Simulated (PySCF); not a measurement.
# What TPSS and ωB97X cost for PrH2OF3

PrH2OF3 has 7 atoms, and is taken here with a charge of +1 and with spin multiplicity 1. A run at the ωB97X level (96 basis functions) finished in 6.7 s in PySCF, on 2 threads of an Arm Neoverse V1, building on an earlier run. Every run below took under ten seconds.

Neighbour distances: Pr–F 1.98 Å, Pr–O 2.39 Å, O–H 0.97 Å. Single points with forces, run with PySCF 2.14.0. Settings: Pr lcecp-2-SVP with ECP47, F def2-SVP, O def2-SVP, H def2-SVP (96 functions); density fitting; one f electron in the core, outside the multiplicity; started from an earlier run. Each run used 2 threads of an Arm Neoverse V1.

| Method | Energy (hartree) | HOMO–LUMO gap (eV) | Wall time |
| --- | --- | --- | --- |
| TPSS | −414.97796 | 6.93 | 8.1 s |
| ωB97X | −414.84626 | 14.03 | 6.7 s |

No ratio is drawn from the two times, because of a start from an earlier run.

The ωB97X run was launched with `OMP_NUM_THREADS=2 python run.py`.

Each time is the wall time of a single run on a shared host, where other jobs can slow it. Results belong to these settings; their convergence is not shown here.
